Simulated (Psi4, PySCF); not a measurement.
# The cost of calculations on C3H3O

C3H3O (SMILES O=C1[CH]C1) has 7 atoms, and is taken here as neutral and with spin multiplicity 2.

Neighbour distances: C–O 1.19 Å, C–C 1.35 to 1.62 Å, C–H 1.07 to 1.08 Å. Single points, run with Psi4 1.11. Settings: aug-cc-pVDZ (119 functions); unrestricted.
- r²SCAN (also forces): 92 s on 1 thread of an Intel Xeon 6975P-C (Granite Rapids); energy −191.13946 hartree, dipole 2.60 D
- PBE0 (also forces): 48 s on 1 thread of an Intel Xeon 6975P-C (Granite Rapids); energy −191.02364 hartree, dipole 2.69 D
- ωB97M-V: 6.8 min on 1 thread of an Intel Xeon Platinum 8175M (Skylake); energy −191.16646 hartree, dipole 2.76 D
- B2PLYP (4 frozen orbitals; density fitting for correlation): 2.2 min on 1 thread of an Intel Xeon Platinum 8175M (Skylake); energy −191.05346 hartree

No ratio to r²SCAN is drawn for PBE0, ωB97M-V or B2PLYP, since the runs differ in hardware or settings.

The geometry is the same as above. Single points, run with PySCF 2.14.0. Settings: unrestricted.
- PBE0 (cc-pVTZ, 162 functions): energy −191.06609 hartree, dipole 2.56 D
- MP2 (6-311++G(2d,2p), 138 functions; 4 frozen orbitals): energy −190.76438 hartree, correlation energy −0.62681 hartree

The MP2/6-311++G(2d,2p) run was launched with `OMP_NUM_THREADS=1 python calc.py`.

Each time is the wall time of a single run on a shared host, where other jobs can slow it. Results belong to these settings; their convergence is not shown here.
